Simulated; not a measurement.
# How long does PBE0 take for C5H5Al?

C5H5Al has 11 atoms, and is taken here with a charge of −1 and with spin multiplicity 2. A run at the PBE0-D4/def2-TZVPD level (273 basis functions) finished in 42 s, on 4 threads of an Intel Xeon Platinum 8488C (Sapphire Rapids). Every run below took under five minutes.

Neighbour distances: Al–C 2.36 Å, C–C 1.42 Å, C–H 1.09 Å. Single points, computed with an electronic-structure code. Settings: def2-TZVPD (273 functions); unrestricted; no search from other starts. Each run used 4 threads of an Intel Xeon Platinum 8488C (Sapphire Rapids).
- PBE-D4 (started from an earlier run): 34 s; energy −435.62773 hartree
- PBE0-D4: 42 s; energy −435.66617 hartree
- r²SCANh-D4 (started from an earlier run): 64 s; energy −435.85116 hartree

No ratio to PBE-D4 is drawn for PBE0-D4 or r²SCANh-D4, because of different settings or a start from an earlier run. The highest filled level lies above zero in at least one run, where the extra charge is then held only by the finite basis.

The PBE0-D4 run was launched with `dft run in.yaml --threads 4 --pin off --events-out ev --progress --plain --max-ram 4787MiB`.

Times are wall-clock times, each measured once on a host shared with other jobs, which makes it rough. The program was a development build of December 2026, and later builds may differ in speed. Results belong to these settings; their convergence is not shown here.
